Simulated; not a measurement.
What HF and r²SCAN cost for C5H3BrN2

C5H3BrN2 (SMILES C#Cn1ccc(Br)n1) has 11 atoms, and is taken here as neutral and with spin multiplicity 1. A run at the r²SCAN-D4/def2-SVP level (145 basis functions) took 6.0 s, on 2 threads of an Intel Xeon at 2.5 GHz (Skylake/Cascade Lake). Every run below took under ten seconds.

Neighbour distances include: C–Br 1.87 Å, N–N 1.34 Å, C–N 1.31 to 1.36 Å, C–C 1.20 to 1.41 Å. Single points, run with an electronic-structure code. Each run used 2 threads of an Intel Xeon at 2.5 GHz (Skylake/Cascade Lake).

Method     Basis                     Energy (hartree)  HOMO–LUMO gap (eV)  Wall time  Notes
r²SCAN-D4  def2-SVP (145 functions)  −2875.16702       4.65                6.0 s      no search from other starts
HF         STO-3G (56 functions)     −2840.77933       –                   1.3 s

No cost ratio is given, since the runs differ in settings.

The r²SCAN-D4/def2-SVP run was launched with:
    dft run input.yaml --threads 2 --pin off --max-ram 5220MiB --events-out events.jsonl --progress --plain --runs-dir runs

Each time is the wall time of a single run on a host shared with other jobs, which makes it rough. The program was a development build of December 2026, and later builds may differ in speed. Unless noted, its times include a search for a lower state from other starts. Results belong to these settings; their convergence is not shown here.
